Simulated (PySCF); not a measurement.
# What KT3 and B3LYP cost for C5H2BrNO

C5H2BrNO (SMILES C#Cc1ncc(Br)o1) has 10 atoms, and is taken here as neutral and with spin multiplicity 1. A run at the B3LYP/def2-SVP level (140 basis functions) finished in 13 s in PySCF, on 1 thread of an Arm Neoverse N1. Every run below took under a minute.

Neighbour distances include: C–Br 1.86 Å, C–O 1.35 Å, C–N 1.30 to 1.35 Å, C–C 1.20 to 1.40 Å. Single point, computed with PySCF 2.14.0 (with in-house routines). Settings: def2-SVP (140 functions); density fitting; continuum solvent, water. B3LYP took 13 s on 1 thread of an Arm Neoverse N1. Result: energy −2895.24611 hartree, HOMO–LUMO gap 5.10 eV, dipole 1.00 D.

The geometry is the same as above. NMR calculation with field gradients, computed with PySCF 2.14.0 (with in-house routines). Settings: pcSseg-1 (170 functions); density fitting; continuum solvent, water. KT3 took 29 s on 1 thread of an Arm Neoverse N1. Result: mean C shielding 74.2 ppm, mean H shielding 26.21 ppm, HOMO–LUMO gap 3.66 eV.

Times are wall-clock times, each measured once on a host shared with other jobs, which makes it rough. The results hold for the settings shown, and need not be converged.
